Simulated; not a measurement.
# What PBE and full CI cost for SbH

SbH has 2 atoms, and is taken here with a charge of −1 and with spin multiplicity 2. A run at the full CI/def2-SVPD level (40 basis functions) took 9.5 s, on one NVIDIA H100 GPU and 2 threads of an AMD EPYC 7R13 (Zen 3). Every run below took under a minute.

Neighbour distances: Sb–H 1.73 Å. Single points, run with an electronic-structure code. Settings: core potential.

| Method | Basis | Energy (hartree) | Correlation energy (hartree) | Wall time | Hardware | Notes |
| --- | --- | --- | --- | --- | --- | --- |
| PBE | def2-TZVPD (65 functions) | −240.84141 | – | 1.5 s | 1 thread, Arm Neoverse V1 | unrestricted |
| B97M-V | def2-TZVPD (65 functions) | −240.84149 | – | 6.5 s | 1 thread, Arm Neoverse V1 | unrestricted |
| r²SCAN | def2-TZVPD (65 functions) | −240.94346 | – | 3.5 s | 1 thread, Arm Neoverse V1 | unrestricted |
| HF | def2-TZVPD (65 functions) | −239.83860 | – | 0.45 s | 1 thread, Arm Neoverse V1 | unrestricted |
| B3LYP | def2-TZVPD (65 functions) | −240.93773 | – | 1.9 s | 1 thread, Arm Neoverse V1 | unrestricted |
| PBE0 | def2-TZVPD (65 functions) | −240.85497 | – | 1.7 s | 1 thread, Arm Neoverse V1 | unrestricted |
| ωB97M-V | def2-TZVPD (65 functions) | −240.80794 | – | 5.5 s | 1 thread, Arm Neoverse V1 | unrestricted |
| PBE-QIDH | def2-TZVPD (65 functions) | −240.56957 | – | 2.5 s | 1 thread, Arm Neoverse V1 | 9 frozen orbitals; unrestricted |
| RPA@PBE | def2-TZVPD (65 functions) | −240.04665 | −0.22240 | 2.7 s | 1 thread, Arm Neoverse V1 | 9 frozen orbitals; unrestricted |
| CCSD(T) | def2-TZVPD (65 functions) | −239.97349 | −0.13488 | 4.1 s | 1 thread, Arm Neoverse V1 | 9 frozen orbitals; unrestricted |
| CCSDT(Q) | def2-TZVPD (65 functions) | −239.97453 | −0.13592 | 42 s | 1 thread, Arm Neoverse V1 | 9 frozen orbitals; unrestricted |
| CCSDTQ | def2-SVPD (40 functions) | −239.93372 | −0.11240 | 9.5 s | 1 × NVIDIA H100 + 2 threads, AMD EPYC 7R13 (Zen 3) | 9 frozen orbitals; unrestricted |
| full CI | def2-SVPD (40 functions) | −239.93356 | – | 9.5 s | 1 × NVIDIA H100 + 2 threads, AMD EPYC 7R13 (Zen 3) | 9 frozen orbitals; restricted open-shell |

No ratio to PBE/def2-TZVPD is drawn for the higher levels, because of different hardware or settings or searches for a lower state. The highest filled level lies above zero in at least one run, where the extra charge is then held only by the finite basis. CCSDT(Q)/def2-TZVPD lies 1.04 millihartree below CCSD(T)/def2-TZVPD.

The full CI/def2-SVPD run was launched with `dft run in.yaml --threads 2 --pin off --events-out ev --progress --plain --max-ram 16896MiB --backend cuda --devices 0, --max-vram 18GiB`.

Times are wall-clock times, each measured once on a host shared with other jobs, which makes it rough. Other jobs may have used the GPU too. The program was a development build of December 2026, and later builds may differ in speed. Unless noted, its times include a search for a lower state from other starts. Results belong to these settings; their convergence is not shown here.
